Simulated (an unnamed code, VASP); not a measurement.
# What PBE and HSE06 cost for TaO3

The system is a crystal of composition TaO3. A relaxation of cell and atoms at the HSE06 level (4 atoms, 4×4×4 k mesh) took 41 s in the unnamed code, on one NVIDIA H100 GPU and 2 threads of an AMD EPYC 7R13 (Zen 3).

Starting cell: 4 atoms, space group Pm-3m, edges of 3.960 Å, angles of 90°, 15.53 Å³ per atom. Relaxations of cell and atoms, run with the unnamed code. Settings: no spin polarisation.
- PBE (plane waves to 420 eV with PAW; 10×10×10 mesh): 38 s on 1 thread of an Intel Xeon Platinum 8259CL (Cascade Lake); relaxed volume 15.43 Å³/atom, no gap
- r²SCAN (plane waves to 500 eV with PAW; 4×4×4 mesh): 12 s on 1 thread of an Arm Neoverse V2; relaxed volume 15.12 Å³/atom, no gap
- HSE06 (plane waves to 420 eV with PAW; 4×4×4 mesh; also fields on a grid): 41 s on one NVIDIA H100 GPU and 2 threads of an AMD EPYC 7R13 (Zen 3); relaxed volume 15.04 Å³/atom, no gap

No ratio to PBE is drawn for r²SCAN or HSE06, since the runs differ in hardware and settings.

The cell is the same as at the start above. Single points, computed with VASP 6.6.1. Settings: a 4×4×4 k mesh; no spin polarisation.
- LDA (plane waves to 600 eV with PAW (O, Ta_pv)): no gap, pressure −8.3 GPa
- r²SCAN (plane waves to 660 eV with PAW (O, Ta_pv)): no gap, pressure −4.7 GPa
- HSE06 (plane waves to 520 eV with PAW (O, Ta_pv); also fields on a grid): no gap, pressure −6.2 GPa

Each step of the HSE06 (VASP) run was launched with `mpirun -np 1 vasp_std > vasp.out`.

Times are wall-clock times, each measured once on a shared host, where other jobs can slow it. Other jobs may have used the GPU too. The times of the unnamed code are those of a development build of December 2026. Results belong to these settings; their convergence is not shown here.
